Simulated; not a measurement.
# How long does CCSD(T) take for CH5NO?

CH5NO (SMILES C=O.N) has 8 atoms, and is taken here as neutral and with spin multiplicity 1. A run at the CCSD(T)/def2-TZVPPD level (199 basis functions) finished in 50 s, on 2 threads of an Arm Neoverse V1.

Neighbour distances: C–O 1.20 Å, N–H 1.01 to 1.02 Å, C–H 1.11 Å. No bond of normal length joins NH3 and CH2O, which come within 2.29 Å. Single points, computed with an electronic-structure code. Hardware for each run: 2 threads of an Arm Neoverse V1.

| Method | Basis | Energy (hartree) | Correlation energy (hartree) | HOMO–LUMO gap (eV) | Wall time | Notes |
| --- | --- | --- | --- | --- | --- | --- |
| PBE-D4 | def2-TZVPPD (199 functions) | −170.94092 | – | – | 2.4 s |  |
| revPBE-D4 | def2-TZVPPD (199 functions) | −171.10177 | – | – | 1.7 s |  |
| B97M-V | def2-TZVPPD (199 functions) | −171.10559 | – | – | 7.5 s |  |
| r²SCAN-D4 | def2-TZVPPD (199 functions) | −171.04314 | – | – | 3.3 s |  |
| HSE06-D4 | def2-TZVPPD (199 functions) | −170.93564 | – | – | 2.5 s |  |
| PBE0-D4 | def2-TZVPPD (199 functions) | −170.94461 | – | 6.22 | 2.3 s |  |
| ωB97M-V | def2-TZVPPD (199 functions) | −171.06881 | – | – | 7.5 s |  |
| B2PLYP | def2-TZVPPD (199 functions) | −171.01350 | – | – | 4.3 s | 3 frozen orbitals |
| MP2 | def2-QZVPPD (357 functions) | −170.82793 | −0.67720 | – | 14 s | 3 frozen orbitals |
| CCSD(T) | def2-TZVPPD (199 functions) | −170.82467 | −0.68140 | – | 50 s | 3 frozen orbitals |

On like hardware and at like settings, ωB97M-V/def2-TZVPPD took about 3.2 times as long as PBE-D4/def2-TZVPPD, B2PLYP/def2-TZVPPD about 1.8 times and CCSD(T)/def2-TZVPPD about 21 times. No ratio to PBE-D4/def2-TZVPPD is drawn for MP2/def2-QZVPPD, since the runs differ in settings.

The CCSD(T)/def2-TZVPPD run was launched with `dft run in.yaml --threads 2 --pin off --events-out ev --progress --plain --max-ram 5222MiB`.

Times are wall-clock times, each measured once on a host shared with other jobs, which makes it rough. The program was a development build of December 2026, and later builds may differ in speed. Unless noted, its times include a search for a lower state from other starts. Results belong to these settings; their convergence is not shown here.
